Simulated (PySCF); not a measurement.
# C3H6AlS at 5 levels of theory: results, times and hardware

C3H6AlS (SMILES C#[C][AlH2-][S]C) has 11 atoms, and is taken here with a charge of −1 and with spin multiplicity 1. A run at the MP2/6-31G** level (108 basis functions) needed 90 s in PySCF, on 1 thread of an Intel Xeon at 2.5 GHz (Skylake/Cascade Lake).

Neighbour distances include: Al–S 2.29 Å, C–S 1.82 Å, Al–C 2.01 Å, C–C 1.21 Å. Single points with forces, computed with PySCF 2.14.0. Hardware for each run: 1 thread of an Intel Xeon at 2.5 GHz (Skylake/Cascade Lake).
- PBE (pcseg-1, 108 functions): 2.2 min; energy −758.05530 hartree, HOMO–LUMO gap 4.21 eV
- HF (def2-SVP, 108 functions): 23 s; energy −756.26905 hartree, HOMO–LUMO gap 12.36 eV
- B3LYP (6-31G*, 95 functions; Cartesian functions): 1.7 min; energy −758.57860 hartree, HOMO–LUMO gap 5.92 eV
- PBE0 (def2-SVP, 108 functions): 1.9 min; energy −757.87845 hartree, HOMO–LUMO gap 6.33 eV
- MP2 (6-31G**, 108 functions; 13 frozen orbitals): 90 s; energy −757.12309 hartree, correlation energy −0.59372 hartree

On like hardware and at like settings, PBE0/def2-SVP took about 5.1 times as long as HF/def2-SVP. No ratio to HF/def2-SVP is drawn for B3LYP/6-31G* or MP2/6-31G**, since the runs differ in settings.

The MP2/6-31G** run was launched with `OMP_NUM_THREADS=1 python run.py`.

Times are wall-clock times, each measured once on a host shared with other jobs, which makes it rough. Results belong to these settings; their convergence is not shown here.
